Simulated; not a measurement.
# Timings for Si3N3H12: PBE, CCSD(T) and more

Si3N3H12 has 18 atoms, and is taken here as neutral and with spin multiplicity 2. A run at the CCSD(T)/def2-TZVPP level (387 basis functions) needed 7.1 min, on one NVIDIA H100 GPU and 4 threads of an AMD EPYC 7R13 (Zen 3). Every run below took under ten minutes.

Neighbour distances: Si–N 1.72 to 1.73 Å, Si–H 1.48 to 1.50 Å, N–H 1.01 Å. No bond of normal length joins Si2N2H7 and SiNH5, which come within 2.66 Å. Single points, computed with an electronic-structure code. Settings: unrestricted. Hardware for each run: one NVIDIA H100 GPU and 4 threads of an AMD EPYC 7R13 (Zen 3).

| Method | Basis | Energy (hartree) | Correlation energy (hartree) | Wall time | Notes |
| --- | --- | --- | --- | --- | --- |
| BLYP-D4 | def2-TZVPP (387 functions) | −1040.04973 | – | 11 s |  |
| PBE-D4 | def2-TZVPP (387 functions) | −1039.44010 | – | 11 s |  |
| B97M-V | def2-TZVPP (387 functions) | −1039.84785 | – | 19 s |  |
| r²SCAN-D4 | def2-TZVPP (387 functions) | −1039.92949 | – | 14 s |  |
| B3LYP-D4 | def2-TZVPP (387 functions) | −1040.20216 | – | 24 s |  |
| PBE0-D4 | def2-TZVPP (387 functions) | −1039.54445 | – | 17 s |  |
| ωB97M-V | def2-TZVPP (387 functions) | −1039.94725 | – | 26 s |  |
| PBE-QIDH | def2-TZVPP (387 functions) | −1039.25843 | – | 16 s | 18 frozen orbitals |
| MP2 | def2-QZVPP (741 functions) | −1038.43125 | −1.09040 | 21 s | 18 frozen orbitals |
| RPA@PBE | def2-TZVPP (387 functions) | −1038.99514 | −1.77807 | 26 s | 18 frozen orbitals |
| CCSD(T) | def2-TZVPP (387 functions) | −1038.43640 | −1.13235 | 7.1 min | 18 frozen orbitals |

No ratio to PBE-D4/def2-TZVPP is drawn for the higher levels, because of different settings or searches for a lower state. A busy host probably lengthened these runs.

The CCSD(T)/def2-TZVPP run was launched with `dft run in.yaml --threads 4 --pin off --events-out ev --progress --plain --max-ram 46080MiB --backend cuda --devices 0, --max-vram 37GiB`.

Each time is the wall time of a single run on a host shared with other jobs, which makes it rough. Other jobs may have used the GPU too. The times of the program are those of a development build of December 2026. Unless noted, its times include a search for a lower state from other starts. The results hold for the settings shown, and need not be converged.
